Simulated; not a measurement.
# C3H2F6 at 8 levels of theory: results, times and hardware

C3H2F6 has 11 atoms, and is taken here with a charge of +1 and with spin multiplicity 2. A run at the CCSD(T)/def2-TZVPP level (307 basis functions) took 2.4 min, on one NVIDIA H100 GPU and 2 threads of an AMD EPYC 7R13 (Zen 3). Every run below took under five minutes.

Neighbour distances: C–F 1.33 to 1.36 Å, C–C 1.52 to 1.53 Å, C–H 1.09 to 1.10 Å. Single points, run with an electronic-structure code. Settings: unrestricted. Each one ran with one NVIDIA H100 GPU and 2 threads of an AMD EPYC 7R13 (Zen 3).

| Method | Basis | Energy (hartree) | Correlation energy (hartree) | Wall time | Notes |
| --- | --- | --- | --- | --- | --- |
| PBE-D4 | def2-TZVPP (307 functions) | −713.77026 | – | 6.5 s |  |
| r²SCAN-D4 | def2-TZVPP (307 functions) | −714.15159 | – | 9.0 s |  |
| B3LYP-D4 | def2-TZVPP (307 functions) | −714.44189 | – | 8.5 s |  |
| PBE0-D4 | def2-TZVPP (307 functions) | −713.74203 | – | 7.5 s |  |
| ωB97M-V | def2-TZVPP (307 functions) | −714.25130 | – | 16 s |  |
| B2PLYP | def2-TZVPP (307 functions) | −714.01383 | – | 11 s | 9 frozen orbitals |
| MP2 | def2-QZVPP (573 functions) | −713.39772 | −2.14605 | 23 s | 9 frozen orbitals |
| CCSD(T) | def2-TZVPP (307 functions) | −713.27521 | −2.05426 | 2.4 min | 9 frozen orbitals |

No ratio to PBE-D4/def2-TZVPP is drawn for the higher levels, because of different settings or searches for a lower state.

The CCSD(T)/def2-TZVPP run was launched with `dft run in.yaml --threads 2 --pin off --events-out ev --progress --plain --max-ram 22528MiB --backend cuda --devices 0, --max-vram 18GiB`.

Each time is the wall time of a single run on a host shared with other jobs, which makes it rough. Other jobs may have used the GPU too. The times of the program are those of a development build of December 2026. Unless noted, its times include a search for a lower state from other starts. The results hold for the settings shown, and need not be converged.
